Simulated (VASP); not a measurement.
# Timings for EuAg3: PBE and r²SCAN

The system is a crystal of composition EuAg3. A run at the r²SCAN level (4 atoms, 8×8×8 k mesh) finished in 24 min in VASP, with 1 MPI rank on an Intel Xeon.

Cell: 4 atoms, space group Pm-3m, edges of 4.514 Å, angles of 90°, 22.99 Å³ per atom. Single points with populations and fields on a grid, computed with VASP 6.6.1. Settings: an 8×8×8 k mesh; spin-polarised. Hardware for each run: 1 MPI rank on an Intel Xeon.
- PBE (plane waves to 600 eV with PAW (Ag, Eu)): 5.8 min; no gap, pressure 0.0 GPa, net moment 7.07 μB
- r²SCAN (plane waves to 800 eV with PAW (Ag, Eu)): 24 min; no gap, pressure −1.5 GPa, net moment 7.19 μB

No ratio is drawn from the two times, since the runs differ in settings. The time of r²SCAN includes a first step with PBE, which took 8.4 min.

Each step of the r²SCAN run was launched with `mpirun -np 1 vasp_std > vasp.out`.

Times are wall-clock times, each measured once on a shared host, where other jobs can slow it. The results hold for the settings shown, and need not be converged.
